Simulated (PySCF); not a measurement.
# C3H2F3OS: results and run times by method

C3H2F3OS (SMILES C=C([S-])OC(F)(F)F) has 10 atoms, and is taken here with a charge of −1 and with spin multiplicity 1. An NMR calculation at the PBE0/pcSseg-1 level (153 basis functions) took 13 s in PySCF, on 1 thread of an Intel Xeon Platinum 8488C (Sapphire Rapids). Every run below took under a minute.

Neighbour distances include: C–S 1.67 Å, C–F 1.36 Å, C–O 1.27 to 1.49 Å, C–C 1.34 Å. NMR calculations with field gradients, run with PySCF 2.14.0 (with in-house routines). Settings: pcSseg-1 (153 functions); density fitting. Each run used 1 thread of an Intel Xeon Platinum 8488C (Sapphire Rapids).
- CAM-B3LYP: 23 s; mean C shielding 50.2 ppm, mean H shielding 28.08 ppm, HOMO–LUMO gap 8.12 eV
- PBE0: 13 s; mean C shielding 56.5 ppm, mean H shielding 27.95 ppm, HOMO–LUMO gap 5.84 eV
- ωB97X-D (also fields on a grid): 27 s; mean C shielding 54.6 ppm, mean H shielding 28.08 ppm, HOMO–LUMO gap 9.33 eV

No ratio to CAM-B3LYP is drawn for PBE0 or ωB97X-D, since the runs differ in settings.

Each time is the wall time of a single run on a host shared with other jobs, which makes it rough. Results belong to these settings; their convergence is not shown here.
